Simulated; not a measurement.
# How long does r²SCAN take for C3H5Na?

C3H5Na (SMILES C=[C](C)[Na]) has 9 atoms, and is taken here as neutral and with spin multiplicity 1. A run at the r²SCAN-D4/def2-SVP level (82 basis functions) took 1.4 s, on 2 threads of an Arm Neoverse V1. Every run below took under ten seconds.

Neighbour distances: Na–C 2.25 Å, C–C 1.33 to 1.51 Å, C–H 1.08 to 1.10 Å. Single points, run with an electronic-structure code. Each run used 2 threads of an Arm Neoverse V1.

| Method | Basis | Energy (hartree) | Wall time | Notes |
| --- | --- | --- | --- | --- |
| r²SCAN-D4 | def2-SVP (82 functions) | −279.30135 | 1.4 s | no search from other starts |
| HF | STO-3G (29 functions) | −274.88687 | 0.12 s |  |

No cost ratio is given, since the runs differ in settings.

The r²SCAN-D4/def2-SVP run was launched with `dft run input.yaml --threads 2 --pin off --max-ram 4350MiB --events-out events.jsonl --progress --plain --runs-dir runs`.

Times are wall-clock times, each measured once on a shared host, where other jobs can slow it. The program was a development build of December 2026, and later builds may differ in speed. Unless noted, its times include a search for a lower state from other starts. The results hold for the settings shown, and need not be converged.
